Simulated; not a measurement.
# What LDA and CCSD(T) cost for C2H5ClSn

C2H5ClSn (SMILES C=[CH][SnH2][Cl]) has 9 atoms, and is taken here as neutral and with spin multiplicity 1. A run at the CCSD(T)/def2-TZVPP level (224 basis functions) took 63 s, on 4 threads of an Intel Xeon Platinum 8488C (Sapphire Rapids).

Neighbour distances include: Sn–Cl 2.34 Å, Sn–C 2.11 Å, C–C 1.33 Å, Sn–H 1.70 Å. Single points, run with an electronic-structure code. Settings: core potential. Hardware for each run: 4 threads of an Intel Xeon Platinum 8488C (Sapphire Rapids).

| Method | Basis | Energy (hartree) | Correlation energy (hartree) | HOMO–LUMO gap (eV) | Dipole (D) | Wall time | Notes |
| --- | --- | --- | --- | --- | --- | --- | --- |
| LDA | def2-TZVPP (224 functions) | −751.17694 | – | 4.87 | – | 1.8 s |  |
| BLYP-D4 | def2-TZVPP (224 functions) | −753.67782 | – | 5.01 | – | 1.1 s |  |
| B97M-V | def2-TZVPP (224 functions) | −753.65279 | – | 5.67 | – | 4.1 s |  |
| r²SCAN-D4 | def2-TZVPP (224 functions) | −753.76472 | – | 5.54 | 2.98 | 2.4 s | also forces |
| HSE06-D4 | def2-TZVPP (224 functions) | −753.50840 | – | 6.47 | – | 1.8 s |  |
| PBE0-D4 | def2-TZVPP (224 functions) | −753.52319 | – | 7.25 | – | 1.6 s |  |
| r²SCANh-D4 | def2-TZVPP (224 functions) | −753.74879 | – | 6.36 | – | 2.6 s |  |
| B2PLYP | def2-TZVPP (224 functions) | −753.34884 | – | – | – | 3.6 s | 11 frozen orbitals |
| MP2 | def2-QZVPP (416 functions) | −752.66001 | −1.09419 | – | – | 11 s | 11 frozen orbitals |
| RPA@PBE | def2-TZVPP (224 functions) | −752.83030 | −1.33591 | – | – | 3.2 s | 11 frozen orbitals |
| CCSD(T) | def2-TZVPP (224 functions) | −752.45971 | −0.91240 | – | – | 63 s | 11 frozen orbitals |

At the same numerical settings on the same kind of machine, B2PLYP/def2-TZVPP took about 3.1 times as long as BLYP-D4/def2-TZVPP, RPA@PBE/def2-TZVPP about 2.7 times and CCSD(T)/def2-TZVPP about 55 times. No ratio to BLYP-D4/def2-TZVPP is drawn for r²SCAN-D4/def2-TZVPP or MP2/def2-QZVPP, since the runs differ in settings.

The CCSD(T)/def2-TZVPP run was launched with `dft run in.yaml --threads 4 --pin off --events-out ev --progress --plain --max-ram 10444MiB`.

Times are wall-clock times, each measured once on a host shared with other jobs, which makes it rough. The program was a development build of December 2026, and later builds may differ in speed. Unless noted, its times include a search for a lower state from other starts. Results belong to these settings; their convergence is not shown here.
